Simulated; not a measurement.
# The cost of calculations on ZrNH4OCl3

ZrNH4OCl3 has 10 atoms, and is taken here as neutral and with spin multiplicity 1. A geometry optimisation at the PBE0-D4/def2-SVP level (133 basis functions) needed 3.6 min, on 4 threads of an Intel Xeon at 2.5 GHz (Skylake/Cascade Lake).

Neighbour distances at the start include: Zr–Cl 2.35 Å, Zr–O 1.89 Å, Zr–N 2.15 Å, Cl–H 1.34 Å. No bond of normal length joins ZrNH3OCl2 and HCl, which come within 2.25 Å. Geometry optimisation, run with an electronic-structure code. Settings: def2-SVP (133 functions); core potential. PBE0-D4 took 3.6 min on 4 threads of an Intel Xeon at 2.5 GHz (Skylake/Cascade Lake). Result: energy −1559.25101 hartree, dipole 6.24 D.

Neighbour distances at the start include: Zr–Cl 2.39 Å, Zr–O 2.01 Å, Zr–N 2.00 Å, Cl–H 1.32 Å. No bond of normal length joins ZrNH3OCl2 and HCl, which come within 2.21 Å. Geometry optimisation, run with an electronic-structure code. Settings: def2-SVP (133 functions); core potential. HF took 33 s on 2 threads of an Arm Neoverse V1. Result: energy −1556.42116 hartree, dipole 5.48 D.

The PBE0-D4 run was launched with `dft run input.yaml --threads 4 --pin off --max-ram 5120MiB --backend cpu --events-out ev --progress --plain --runs-dir out`.

Each time is the wall time of a single run on a host shared with other jobs, which makes it rough. The times of the program are those of a development build of December 2026. Unless noted, its times include a search for a lower state from other starts. Results belong to these settings; their convergence is not shown here.
